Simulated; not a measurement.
# What PBE and HSE06 cost for PbSbO2Br

The system is a crystal of composition PbSbO2Br. A run at the HSE06 level (5 atoms, 6×6×6 k mesh) took 8.8 min, on 4 threads of an Arm Neoverse N1. Every run below took under ten minutes.

Cell: 5 atoms, space group I4mm, edges of 7.024 Å, angles of 148°, 148° and 45.8°, 19.36 Å³ per atom. Single points with forces and stress, computed with an electronic-structure code. Settings: no spin polarisation. Each run used 4 threads of an Arm Neoverse N1.
- PBE (plane waves to 420 eV with PAW; 10×10×10 mesh; also bands on a path and fields on a grid): 28 s; gap 1.48 eV, pressure 4.1 GPa, largest force 0.457 eV/Å
- r²SCAN (plane waves to 500 eV with PAW; 10×10×10 mesh; also bands on a path and fields on a grid): 56 s; gap 1.83 eV, pressure 1.2 GPa, largest force 0.022 eV/Å
- HSE06 (plane waves to 420 eV with PAW; 6×6×6 mesh; also bands on a path): 8.8 min; gap 2.35 eV, pressure 0.6 GPa, largest force 0.198 eV/Å
- LC-ωPBE (plane waves to 420 eV with PAW; 6×6×6 mesh): 4.0 min; gap 6.84 eV, pressure −1.6 GPa, largest force 0.469 eV/Å

No ratio to PBE is drawn for r²SCAN, HSE06 or LC-ωPBE, since the runs differ in settings.

Starting cell: 5 atoms, space group I4mm, edges of 7.071 Å, angles of 147.7°, 147.7° and 46.3°, 20.10 Å³ per atom. Relaxations of cell and atoms, computed with an electronic-structure code. Settings: no spin polarisation.
- PBEsol (plane waves to 420 eV with PAW; 10×10×10 mesh): 42 s on 8 threads of an Arm Neoverse V1; relaxed volume 19.13 Å³/atom, gap 1.39 eV
- r²SCAN (plane waves to 500 eV with PAW; 8×8×8 mesh): 3.2 min on 1 thread of an Arm Neoverse V2; relaxed volume 19.82 Å³/atom, gap 1.84 eV

No ratio is drawn from the two times, since the runs differ in hardware and settings.

The HSE06 run was launched with `dft run input.yaml --threads 4 --pin off --max-ram 5529MiB --backend cpu --events-out ev --progress --plain --runs-dir out`.

Times are wall-clock times, each measured once on a shared host, where other jobs can slow it. The program was a development build of December 2026, and later builds may differ in speed. Gaps are read on the k mesh, which can miss the band edges. The results hold for the settings shown, and need not be converged.
